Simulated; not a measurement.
# Timings for C2H2K: r²SCAN, CCSD(T) and more

C2H2K (SMILES C#[C][KH-]) has 5 atoms, and is taken here with a charge of −1 and with spin multiplicity 1. A run at the CCSD(T)/def2-TZVPPD level (144 basis functions) took 31 s, on 1 thread of an Arm Neoverse V2. Every run below took under a minute.

Neighbour distances: K–C 2.77 Å, C–C 1.24 Å, K–H 2.47 Å, C–H 1.08 Å. Single points, run with an electronic-structure code. Each run used 1 thread of an Arm Neoverse V2.
- PBE0 (def2-TZVPD, 128 functions; also forces): 3.9 s; energy −677.00707 hartree, HOMO–LUMO gap 3.54 eV
- CCSD(T) (def2-TZVPPD, 144 functions; 7 frozen orbitals): 31 s; energy −676.53197 hartree, correlation energy −0.55077 hartree

No cost ratio is given, since the runs differ in settings.

Another geometry was used too. Neighbour distances: K–C 2.55 Å, C–C 1.21 Å, K–H 1.87 Å, C–H 1.08 Å. Single point, computed with an electronic-structure code. Settings: def2-SVPD (83 functions); no search from other starts. r²SCAN-D4 took 2.1 s on 1 thread of an Arm Neoverse V2. Result: energy −676.99333 hartree.

The CCSD(T)/def2-TZVPPD run was launched with `dft run input.yaml --threads 1 --pin off --max-ram 2610MiB --events-out events.jsonl --progress --plain --runs-dir runs`.

Each time is the wall time of a single run on a host shared with other jobs, which makes it rough. The program was a development build of December 2026, and later builds may differ in speed. Unless noted, its times include a search for a lower state from other starts. The results hold for the settings shown, and need not be converged.
